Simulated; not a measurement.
# CH6Sn2 at 2 levels of theory: results, times and hardware

CH6Sn2 (SMILES [CH3][SnH2][SnH]) has 9 atoms, and is taken here as neutral and with spin multiplicity 3, which need not be its ground state. A run at the r²SCAN-D4/def2-SVP level (96 basis functions) finished in 6.6 s, on 1 thread of an Arm Neoverse V1. Every run below took under ten seconds.

Neighbour distances: Sn–Sn 2.80 Å, Sn–C 2.22 Å, Sn–H 1.75 to 1.78 Å, C–H 1.08 Å. Single points, run with an electronic-structure code. Settings: unrestricted. Each one ran with 1 thread of an Arm Neoverse V1.

| Method | Basis | Energy (hartree) | Wall time | Notes |
| --- | --- | --- | --- | --- |
| r²SCAN-D4 | def2-SVP (96 functions) | −470.33931 | 6.6 s | no search from other starts; core potential |
| HF | STO-3G (65 functions) | −11967.46959 | 2.9 s |  |

No ratio is drawn from the two times, since the runs differ in settings.

The r²SCAN-D4/def2-SVP run was launched with `dft run input.yaml --threads 1 --pin off --max-ram 2610MiB --events-out events.jsonl --progress --plain --runs-dir runs`.

Each time is the wall time of a single run on a shared host, where other jobs can slow it. The times of the program are those of a development build of December 2026. Unless noted, its times include a search for a lower state from other starts. The results hold for the settings shown, and need not be converged.
